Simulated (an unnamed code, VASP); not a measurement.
# How long does r²SCAN0 take for OsSi?

The system is a crystal of composition OsSi. A run at the r²SCAN0-D3(BJ) level (2 atoms, 5×5×5 k mesh) took 9.1 min in VASP, with 1 MPI rank on an AMD EPYC 7R13 (Zen 3).

Cell: 2 atoms, space group Pm-3m, edges of 2.938 Å, angles of 90°, 12.68 Å³ per atom. Single points, computed with VASP 6.6.1. Settings: no spin polarisation.
- LDA (plane waves to 600 eV with PAW (Os, Si); 16×16×16 mesh): 14 s with 1 MPI rank on an Intel Xeon Platinum 8559C (Emerald Rapids); no gap, pressure −4.2 GPa
- PBE (plane waves to 520 eV with PAW (Os, Si); 10×10×10 mesh; also fields on a grid): 10 s with 1 MPI rank on an Intel Xeon Platinum 8488C (Sapphire Rapids); no gap, pressure 7.0 GPa
- r²SCAN (plane waves to 900 eV with PAW (Os, Si); 9×9×9 mesh): 1.9 min with 1 MPI rank on an Intel Xeon Platinum 8559C (Emerald Rapids); no gap, pressure 1.1 GPa
- r²SCAN0-D3(BJ) (plane waves to 580 eV with PAW (Os, Si); 5×5×5 mesh): 9.1 min with 1 MPI rank on an AMD EPYC 7R13 (Zen 3); no gap, pressure −11.4 GPa

No ratio to PBE is drawn for r²SCAN or r²SCAN0-D3(BJ), since the runs differ in hardware and settings. The time of r²SCAN0-D3(BJ) includes a first step with PBE, which took 3.1 s. A busy host probably lengthened the run of r²SCAN0-D3(BJ).

The starting cell is the same as above. Relaxations of cell and atoms, run with the unnamed code. Settings: a 9×9×9 k mesh; no spin polarisation.
- PBE (all-electron LAPW): relaxed volume 12.95 Å³/atom, no gap
- r²SCAN+rVV10 (plane waves to 280 eV with PAW with unfrozen cores): relaxed volume 12.60 Å³/atom, no gap

Each step of the r²SCAN0-D3(BJ) run was launched with `mpirun -np 1 vasp_std > vasp.out`.

Each time is the wall time of a single run on a shared host, where other jobs can slow it. The unnamed code was a development build of December 2026. Results belong to these settings; their convergence is not shown here.
